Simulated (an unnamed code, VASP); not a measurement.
# How long does r²SCAN take for PtSb?

The system is a crystal of composition PtSb. A run at the r²SCAN level (2 atoms, 16×16×16 k mesh) needed 3.0 min in VASP, with 1 MPI rank on an Intel Xeon.

Cell: 2 atoms, space group Pm-3m, edges of 3.398 Å, angles of 90°, 19.61 Å³ per atom. Single points, run with VASP 6.6.1. Settings: no spin polarisation.

| Method | Basis | k mesh | Gap (eV) | Pressure (GPa) | Wall time | Hardware | Notes |
| --- | --- | --- | --- | --- | --- | --- | --- |
| revPBE | PAW (Pt, Sb), 500 eV | 16×16×16 shifted | none | 4.1 | 38 s | 1 MPI rank, AMD EPYC (Zen 5) |  |
| r²SCAN | PAW (Pt, Sb), 520 eV | 16×16×16 | none | −0.1 | 3.0 min | 1 MPI rank, Intel Xeon | also fields on a grid |

No ratio is drawn from the two times, since the runs differ in hardware and settings. The time of r²SCAN includes a first step with PBE, which took 32 s.

Starting cell: 2 atoms, space group Pm-3m, edges of 3.448 Å, angles of 90°, 20.50 Å³ per atom. Relaxation of cell and atoms, run with the unnamed code. Settings: plane waves to 500 eV with PAW; a 6×6×6 k mesh; no spin polarisation; r²SCAN. Result: relaxed volume 19.53 Å³/atom, no gap.

Each step of the r²SCAN (VASP) run was launched with `mpirun -np 1 vasp_std > vasp.out`.

Each time is the wall time of a single run on a host shared with other jobs, which makes it rough. The results hold for the settings shown, and need not be converged.
